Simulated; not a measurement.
# C6H7F2 at 2 levels of theory: results, times and hardware

C6H7F2 (SMILES FC(F)C1[CH+]C=CC1) has 15 atoms, and is taken here with a charge of +1 and with spin multiplicity 3, which need not be its ground state. A run at the CCSD(T)/def2-SVP level (147 basis functions) took 3.3 min, on 4 threads of an Arm Neoverse V1. Every run below took under five minutes.

Neighbour distances: C–F 1.34 to 1.35 Å, C–C 1.44 to 1.57 Å, C–H 1.09 to 1.11 Å. Single points, computed with an electronic-structure code. Settings: unrestricted. Each one ran with 4 threads of an Arm Neoverse V1.
- MP2 (def2-TZVPP, 346 functions; 8 frozen orbitals): 21 s; energy −431.35480 hartree, correlation energy −1.38140 hartree
- CCSD(T) (def2-SVP, 147 functions; 8 frozen orbitals): 3.3 min; energy −430.66566 hartree, correlation energy −1.19773 hartree

No ratio is drawn from the two times, since the runs differ in settings.

The CCSD(T)/def2-SVP run was launched with `dft run input.yaml --threads 4 --pin off --max-ram 7830MiB --events-out events.jsonl --progress --plain --runs-dir runs`.

Times are wall-clock times, each measured once on a host shared with other jobs, which makes it rough. The times of the program are those of a development build of December 2026. Unless noted, its times include a search for a lower state from other starts. The results hold for the settings shown, and need not be converged.
